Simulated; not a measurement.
# How long does CCSD(T) take for C2H4BFO2?

C2H4BFO2 (SMILES OC1(O)CB1F) has 10 atoms, and is taken here as neutral and with spin multiplicity 1. A run at the CCSD(T)/def2-TZVPP level (242 basis functions) needed 3.1 min, on 4 threads of an Arm Neoverse V1. Every run below took under five minutes.

Neighbour distances include: C–O 1.39 Å, B–F 1.30 Å, C–C 1.57 Å, B–C 1.53 Å. Single points, run with an electronic-structure code. Hardware for each run: 4 threads of an Arm Neoverse V1.

| Method | Basis | Energy (hartree) | Correlation energy (hartree) | HOMO–LUMO gap (eV) | Dipole (D) | Wall time | Notes |
| --- | --- | --- | --- | --- | --- | --- | --- |
| PBE-D4 | def2-TZVPP (242 functions) | −353.51408 | – | 4.10 | 3.17 | 2.3 s | also forces |
| r²SCAN-D4 | def2-TZVPP (242 functions) | −353.72256 | – | 4.72 | 3.26 | 4.4 s | also forces |
| B3LYP-D4 | def2-TZVPP (242 functions) | −353.91303 | – | 6.11 | 3.30 | 3.9 s | also forces |
| PBE0-D4 | def2-TZVPP (242 functions) | −353.52241 | – | 6.54 | – | 2.5 s |  |
| ωB97X-V | def2-TZVPP (242 functions) | −353.78583 | – | 11.30 | – | 7.0 s |  |
| B2PLYP | def2-TZVPP (242 functions) | −353.65293 | – | – | – | 5.0 s | 6 frozen orbitals |
| MP2 | def2-QZVPP (462 functions) | −353.29414 | −1.23223 | – | – | 21 s | 6 frozen orbitals |
| CCSD(T) | def2-TZVPP (242 functions) | −353.25252 | −1.20648 | – | – | 3.1 min | 6 frozen orbitals |

With matching settings and hardware, r²SCAN-D4/def2-TZVPP took about 1.9 times as long as PBE-D4/def2-TZVPP, and B3LYP-D4/def2-TZVPP about 1.7 times. No ratio to PBE-D4/def2-TZVPP is drawn for the other higher levels, since the runs differ in settings.

The CCSD(T)/def2-TZVPP run was launched with `dft run in.yaml --threads 4 --pin off --events-out ev --progress --plain --max-ram 10444MiB`.

Each time is the wall time of a single run on a host shared with other jobs, which makes it rough. The times of the program are those of a development build of December 2026. Unless noted, its times include a search for a lower state from other starts. The results hold for the settings shown, and need not be converged.
